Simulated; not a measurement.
# The cost of calculations on InGeOF3

InGeOF3 has 6 atoms, and is taken here as neutral and with spin multiplicity 3, which need not be its ground state. A run at the r²SCAN-D4/def2-SVP level (114 basis functions) took 4.2 s, on 2 threads of an Intel Xeon Platinum 8375C (Ice Lake). Every run below took under ten seconds.

Neighbour distances include: In–Ge 3.26 Å, In–F 2.11 Å, In–O 2.23 Å, Ge–F 1.86 to 2.03 Å. Single points, computed with an electronic-structure code. Settings: unrestricted. Each one ran with 2 threads of an Intel Xeon Platinum 8375C (Ice Lake).
- r²SCAN-D4 (def2-SVP, 114 functions; no search from other starts; core potential): 4.2 s; energy −2641.30211 hartree
- HF (STO-3G, 65 functions): 9.6 s; energy −8102.52120 hartree

No ratio is drawn from the two times, since the runs differ in settings. ⟨S²⟩ of the unrestricted determinant reaches 2.15, against 2.00 for a pure spin state.

The r²SCAN-D4/def2-SVP run was launched with `dft run input.yaml --threads 2 --pin off --max-ram 4350MiB --events-out events.jsonl --progress --plain --runs-dir runs`.

Times are wall-clock times, each measured once on a host shared with other jobs, which makes it rough. The program was a development build of December 2026, and later builds may differ in speed. Unless noted, its times include a search for a lower state from other starts. The results hold for the settings shown, and need not be converged.
